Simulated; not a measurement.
# BSiH3SO at 8 levels of theory: results, times and hardware

BSiH3SO has 7 atoms, and is taken here with a charge of +1 and with spin multiplicity 2. A run at the CCSD(T)/def2-TZVPP level (188 basis functions) took 7.9 min, on 2 threads of an Intel Xeon Platinum 8488C (Sapphire Rapids). Every run below took under ten minutes.

Neighbour distances include: Si–S 2.11 Å, Si–O 1.75 Å, B–Si 1.89 Å, B–O 1.34 Å. Single points, computed with an electronic-structure code. Settings: unrestricted. Hardware for each run: 2 threads of an Intel Xeon Platinum 8488C (Sapphire Rapids).

| Method | Basis | Energy (hartree) | Correlation energy (hartree) | Wall time | Notes |
| --- | --- | --- | --- | --- | --- |
| PBE-D4 | def2-TZVPP (188 functions) | −788.90662 | – | 6.0 s |  |
| r²SCAN-D4 | def2-TZVPP (188 functions) | −789.23469 | – | 9.5 s |  |
| B3LYP-D4 | def2-TZVPP (188 functions) | −789.38533 | – | 9.5 s |  |
| PBE0-D4 | def2-TZVPP (188 functions) | −788.96144 | – | 9.5 s |  |
| ωB97M-V | def2-TZVPP (188 functions) | −789.25491 | – | 21 s |  |
| B2PLYP | def2-TZVPP (188 functions) | −789.01388 | – | 15 s | 12 frozen orbitals |
| MP2 | def2-QZVPP (344 functions) | −788.21869 | −0.63804 | 54 s | 12 frozen orbitals |
| CCSD(T) | def2-TZVPP (188 functions) | −788.21329 | −0.65766 | 7.9 min | 12 frozen orbitals |

No ratio to PBE-D4/def2-TZVPP is drawn for the higher levels, because of different settings or searches for a lower state.

The CCSD(T)/def2-TZVPP run was launched with `dft run in.yaml --threads 2 --pin off --events-out ev --progress --plain --max-ram 4352MiB`.

Times are wall-clock times, each measured once on a host shared with other jobs, which makes it rough. The program was a development build of December 2026, and later builds may differ in speed. Unless noted, its times include a search for a lower state from other starts. Results belong to these settings; their convergence is not shown here.
